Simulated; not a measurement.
# How long does B97M-V take for CH6B2O3?

CH6B2O3 has 12 atoms, and is taken here with a charge of −1 and with spin multiplicity 2. A run at the B97M-V/6-31G level (66 basis functions) needed 34 s, on 4 threads of an Arm Neoverse V2.

Neighbour distances include: B–O 1.36 to 1.37 Å, B–C 1.56 Å, B–B 1.73 Å, O–H 0.96 Å. Single point with forces, computed with an electronic-structure code. Settings: 6-31G (66 functions); restricted open-shell; density fitting. B97M-V took 34 s on 4 threads of an Arm Neoverse V2. Result: energy −317.01987 hartree.

Another geometry was used too. Neighbour distances: B–O 1.70 to 1.72 Å, B–C 1.95 Å, O–H 1.20 Å. No bond of normal length joins its 5 pieces, which come within 1.37 Å. The geometry need not be a minimum. Single point with forces, run with an electronic-structure code. Settings: STO-3G (36 functions); unrestricted; density fitting. wPBEh took 1.1 s on 4 threads of an Arm Neoverse V2. Result: energy −312.10310 hartree.

The B97M-V/6-31G run was launched with `dft run in.yaml --threads 4 --pin off --events-out ev --progress --plain --max-ram 10444MiB`.

Times are wall-clock times, each measured once on a shared host, where other jobs can slow it. The program was a development build of December 2026, and later builds may differ in speed. Unless noted, its times include a search for a lower state from other starts. The results hold for the settings shown, and need not be converged.
